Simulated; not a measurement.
Sr3Zn: results and run times by method

The system is a crystal of composition Sr3Zn. A relaxation of cell and atoms at the r²SCAN level (4 atoms, 8×8×8 k mesh) took 41 s, on 1 thread of a virtual AMD Turin (Zen 5). Every run below took under a minute.

Starting cell: 4 atoms, space group Pm-3m, edges of 5.480 Å, angles of 90°, 41.14 Å³ per atom. Relaxations of cell and atoms, run with an electronic-structure code. Settings: an 8×8×8 k mesh; no spin polarisation.

Method  Basis        Relaxed volume (Å³/atom)  Gap (eV)  Wall time  Hardware
PBE     PAW, 420 eV  41.46                     none      11 s       1 thread, AMD EPYC 9B45 (Zen 5)
r²SCAN  PAW, 500 eV  40.83                     none      41 s       1 thread, virtual AMD Turin (Zen 5)

No ratio is drawn from the two times, since the runs differ in hardware and settings.

The r²SCAN run was launched with:
    dft run input.yaml --threads 1 --pin off --max-ram 3072MiB --backend cpu --events-out ev --progress --plain --runs-dir out

Times are wall-clock times, each measured once on a host shared with other jobs, which makes it rough. The program was a development build of December 2026, and later builds may differ in speed. Results belong to these settings; their convergence is not shown here.
